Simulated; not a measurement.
What LDA and r²SCAN cost for C5H6

The system is a periodic cell of composition C5H6. A relaxation of cell and atoms at the r²SCAN level (44 atoms, 6×6×6 k mesh) took 3.8 min, on 8 threads of an Arm Neoverse V2. Every run below took under ten minutes.

Starting cell: 44 atoms, space group R-3, edges of 9.326 Å, angles of 116.2°, 9.11 Å³ per atom. Relaxations of cell and atoms, run with an electronic-structure code. Settings: a 6×6×6 k mesh; no spin polarisation. Hardware for each run: 8 threads of an Arm Neoverse V2.

Method  Basis        Relaxed volume (Å³/atom)  Gap (eV)  Wall time  Notes
LDA     PAW, 420 eV  8.03                      4.12      3.9 min    also fields on a grid
PBEsol  PAW, 420 eV  10.11                     4.53      5.9 min    also fields on a grid
r²SCAN  PAW, 500 eV  9.61                      4.80      3.8 min

No ratio to LDA is drawn for r²SCAN, since the runs differ in settings.

The r²SCAN run was launched with:
    dft run input.yaml --threads 8 --pin off --max-ram 22528MiB --backend cpu --events-out ev --progress --plain --runs-dir out

Each time is the wall time of a single run on a shared host, where other jobs can slow it. The times of the program are those of a development build of December 2026. Gaps are read on the k mesh, which can miss the band edges. The results hold for the settings shown, and need not be converged.
